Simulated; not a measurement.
# GeH4O3: results and run times by method

GeH4O3 has 8 atoms, and is taken here as neutral and with spin multiplicity 1. A geometry optimisation at the r²SCAN-D4/def2-mTZVP level (120 basis functions) needed 8.5 s, on 4 threads of an AMD EPYC 9R45 (Zen 5).

Neighbour distances at the start: Ge–O 1.78 to 1.83 Å, O–H 0.97 to 0.98 Å. No bond of normal length joins GeH2O2 and H2O, which come within 2.30 Å. Geometry optimisation, computed with an electronic-structure code. Settings: def2-mTZVP (120 functions). r²SCAN-D4 took 8.5 s on 4 threads of an AMD EPYC 9R45 (Zen 5). Result: energy −2305.10792 hartree, dipole 3.77 D.

Neighbour distances at the start: Ge–O 1.79 to 1.87 Å, O–H 0.98 to 0.99 Å. No bond of normal length joins GeH2O2 and H2O, which come within 2.03 Å. Geometry optimisation, computed with an electronic-structure code. Settings: def2-SVP (94 functions). PBE took 9.5 s on 2 threads of an Intel Xeon 6975P-C (Granite Rapids). Result: energy −2304.14808 hartree, dipole 3.66 D.

The r²SCAN-D4/def2-mTZVP run was launched with `dft run input.yaml --threads 4 --pin off --max-ram 5120MiB --backend cpu --events-out ev --progress --plain --runs-dir out`.

Each time is the wall time of a single run on a host shared with other jobs, which makes it rough. The program was a development build of December 2026, and later builds may differ in speed. Unless noted, its times include a search for a lower state from other starts. The results hold for the settings shown, and need not be converged.
